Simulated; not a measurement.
Timings for C18H15O3P: PBE, PBE-QIDH and more

C18H15O3P has 37 atoms, and is taken here with a charge of −1 and with spin multiplicity 2. A run at the PBE-QIDH/def2-TZVP level (778 basis functions) took 13 s, on one NVIDIA H100 GPU and 2 threads of an AMD EPYC 7R13 (Zen 3), building on an earlier run. Every run below took under a minute.

Neighbour distances include: P–O 1.49 to 1.64 Å, C–P 1.79 Å, C–C 1.39 to 1.48 Å, O–H 0.97 Å. Single points, run with an electronic-structure code. Settings: def2-TZVP (778 functions); unrestricted; no search from other starts; density fitting. Each one ran with one NVIDIA H100 GPU and 2 threads of an AMD EPYC 7R13 (Zen 3).

Method    Energy (hartree)  Wall time  Notes
PBE-D4    −1261.25163       7.5 s      started from an earlier run
PBE0-D4   −1261.32499       11 s
PBE-QIDH  −1261.02751       13 s       26 frozen orbitals; started from an earlier run

No ratio to PBE-D4 is drawn for PBE0-D4 or PBE-QIDH, because of different settings or a start from an earlier run. The highest filled level lies above zero in at least one run, where the extra charge is then held only by the finite basis.

The PBE-QIDH run was launched with:
    dft run in.yaml --threads 2 --pin off --events-out ev --progress --plain --max-ram 32768MiB --backend cuda --devices 0, --max-vram 18GiB

Times are wall-clock times, each measured once on a host shared with other jobs, which makes it rough. Other jobs may have used the GPU too. The times of the program are those of a development build of December 2026. Results belong to these settings; their convergence is not shown here.
